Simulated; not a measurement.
# Timings for BaMg2As2: PBEsol and r²SCAN

The system is a crystal of composition BaMg2As2. A relaxation of cell and atoms at the r²SCAN+rVV10 level (10 atoms, 6×6×2 k mesh) needed 67 s, on 4 threads of an Arm Neoverse V1. Every run below took under five minutes.

Starting cell: 10 atoms, space group P6_3/mmc, edges of 4.389, 4.389 and 19.084 Å, angles of 90°, 90° and 120°, 31.83 Å³ per atom. Relaxation of cell and atoms, computed with an electronic-structure code. Settings: plane waves to 500 eV with PAW; a 6×6×2 k mesh; no spin polarisation. r²SCAN+rVV10 took 67 s on 4 threads of an Arm Neoverse V1. Result: relaxed volume 32.26 Å³/atom, gap 1.06 eV.

Starting cell: 10 atoms, space group P6_3/mmc, edges of 4.188, 4.188 and 17.883 Å, angles of 90°, 90° and 120°, 27.17 Å³ per atom. Relaxation of cell and atoms, run with an electronic-structure code. Further output: fields on a grid. Settings: plane waves to 420 eV with PAW; a 6×6×2 k mesh; no spin polarisation. PBEsol took 37 s on 4 threads of an Arm Neoverse V1. Result: relaxed volume 31.83 Å³/atom, gap 0.64 eV.

The r²SCAN+rVV10 run was launched with `dft run input.yaml --threads 4 --pin off --max-ram 4608MiB --backend cpu --events-out ev --progress --plain --runs-dir out`.

Each time is the wall time of a single run on a host shared with other jobs, which makes it rough. The times of the program are those of a development build of December 2026. Gaps are read on the k mesh, which can miss the band edges. Results belong to these settings; their convergence is not shown here.
